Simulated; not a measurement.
# What HF and r²SCAN cost for C8H16

C8H16 (SMILES CCCCC=C(C)C) has 24 atoms, and is taken here as neutral and with spin multiplicity 1. A run at the r²SCAN-D4/def2-SVP level (192 basis functions) needed 4.2 s, on 2 threads of an Intel Xeon Platinum 8259CL (Cascade Lake). Every run below took under ten seconds.

Neighbour distances: C–C 1.33 to 1.53 Å, C–H 1.08 to 1.09 Å. Single points, run with an electronic-structure code. Each run used 2 threads of an Intel Xeon Platinum 8259CL (Cascade Lake).

| Method | Basis | Energy (hartree) | Wall time | Notes |
| --- | --- | --- | --- | --- |
| r²SCAN-D4 | def2-SVP (192 functions) | −314.04487 | 4.2 s | no search from other starts |
| HF | STO-3G (56 functions) | −308.56478 | 0.72 s |  |

No ratio is drawn from the two times, since the runs differ in settings.

The r²SCAN-D4/def2-SVP run was launched with `dft run input.yaml --threads 2 --pin off --max-ram 5220MiB --events-out events.jsonl --progress --plain --runs-dir runs`.

Times are wall-clock times, each measured once on a host shared with other jobs, which makes it rough. The times of the program are those of a development build of December 2026. Unless noted, its times include a search for a lower state from other starts. The results hold for the settings shown, and need not be converged.
